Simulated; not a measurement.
Timings for TaCuN2: PBE and r²SCAN

The system is a crystal of composition TaCuN2. A run at the r²SCAN level (4 atoms, 12×12×6 k mesh) finished in 28 s, on 1 thread of an Arm Neoverse V1. Every run below took under five minutes.

Cell: 4 atoms, space group P3m1, edges of 3.159, 3.159 and 5.255 Å, angles of 90°, 90° and 120°, 11.35 Å³ per atom. Single points with forces and stress, run with an electronic-structure code. Settings: a 12×12×6 k mesh; no spin polarisation. Each one ran with 1 thread of an Arm Neoverse V1.

Method  Basis        Gap (eV)  Pressure (GPa)  Largest force (eV/Å)  Wall time  Notes
PBE     PAW, 420 eV  0.80      0.0             0.001                 1.7 min    also bands on a path, DOS, Bader charges and populations
r²SCAN  PAW, 500 eV  0.97      −4.5            0.215                 28 s

No ratio is drawn from the two times, since the runs differ in settings.

The r²SCAN run was launched with:
    dft run input.yaml --threads 1 --pin off --max-ram 2560MiB --backend cpu --events-out ev --progress --plain --runs-dir out

Times are wall-clock times, each measured once on a host shared with other jobs, which makes it rough. The times of the program are those of a development build of December 2026. Gaps are read on the k mesh, which can miss the band edges. Results belong to these settings; their convergence is not shown here.
